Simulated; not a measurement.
# How long does CCSD(T) take for C6H6FNO?

C6H6FNO (SMILES FCOc1cccnc1) has 15 atoms, and is taken here as neutral and with spin multiplicity 1. A run at the CCSD(T)/def2-SVP level (156 basis functions) took 67 s, on 4 threads of an Arm Neoverse V1. Every run below took under five minutes.

Neighbour distances include: C–F 1.38 Å, C–O 1.37 to 1.38 Å, C–N 1.33 to 1.34 Å, C–C 1.40 Å. Single points, computed with an electronic-structure code. Each run used 4 threads of an Arm Neoverse V1.
- MP2 (def2-TZVPP, 363 functions; 9 frozen orbitals): 14 s; energy −461.23742 hartree, correlation energy −1.62542 hartree
- CCSD(T) (def2-SVP, 156 functions; 9 frozen orbitals): 67 s; energy −460.47876 hartree, correlation energy −1.39830 hartree

No ratio is drawn from the two times, since the runs differ in settings.

Another geometry was used too. Neighbour distances include: C–F 1.37 Å, C–O 1.37 to 1.38 Å, C–N 1.31 to 1.32 Å, C–C 1.38 to 1.40 Å. Single point, computed with an electronic-structure code. Settings: def2-SVP (156 functions); no search from other starts. r²SCAN-D4 took 2.3 s on 4 threads of an Arm Neoverse V1. Result: energy −461.46047 hartree.

The CCSD(T)/def2-SVP run was launched with `dft run input.yaml --threads 4 --pin off --max-ram 7830MiB --events-out events.jsonl --progress --plain --runs-dir runs`.

Times are wall-clock times, each measured once on a host shared with other jobs, which makes it rough. The times of the program are those of a development build of December 2026. Unless noted, its times include a search for a lower state from other starts. Results belong to these settings; their convergence is not shown here.
